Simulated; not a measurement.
How long does HSE06 take for Si8O17?

The system is a supercell of composition Si8O17. A run at the HSE06 level (25 atoms, 1×1×1 shifted k mesh) finished in 6.8 s, on 8 threads of an Intel Xeon 6975P-C (Granite Rapids). Every run below took under ten seconds.

Cell: 25 atoms, edges of 8.726, 8.726 and 7.186 Å, angles of 65.7°, 65.7° and 48.6°, 14.65 Å³ per atom. Single points with forces, run with an electronic-structure code. Settings: no spin polarisation. Hardware for each run: 8 threads of an Intel Xeon 6975P-C (Granite Rapids).

Method  Basis                         k mesh         Gap (eV)  Largest force (eV/Å)  Wall time
LDA     PAW (an earlier set), 420 eV  1×1×1 shifted  4.40      0.824                 1.1 s
PBE     PAW (an earlier set), 420 eV  2×2×2 shifted  4.50      0.025                 2.4 s
r²SCAN  PAW (an earlier set), 500 eV  1×1×1 shifted  5.26      0.463                 1.8 s
HSE06   PAW (an earlier set), 420 eV  1×1×1 shifted  7.06      1.137                 6.8 s

On like hardware and at like settings, HSE06 took about 6.4 times as long as LDA. No ratio to LDA is drawn for r²SCAN, since the runs differ in settings. The gap is 2.66 eV wider with HSE06 than with LDA.

The HSE06 run was launched with:
    dft run input.yaml --threads 8 --pin off --max-ram 18841MiB --backend cpu --events-out ev --progress --plain --runs-dir out

Each time is the wall time of a single run on a shared host, where other jobs can slow it. The times of the program are those of a development build of December 2026. Gaps lie between the cell's highest filled and lowest empty level on the k mesh. The 1×1×1 mesh is coarse, and a denser one would cost more. Results belong to these settings; their convergence is not shown here.
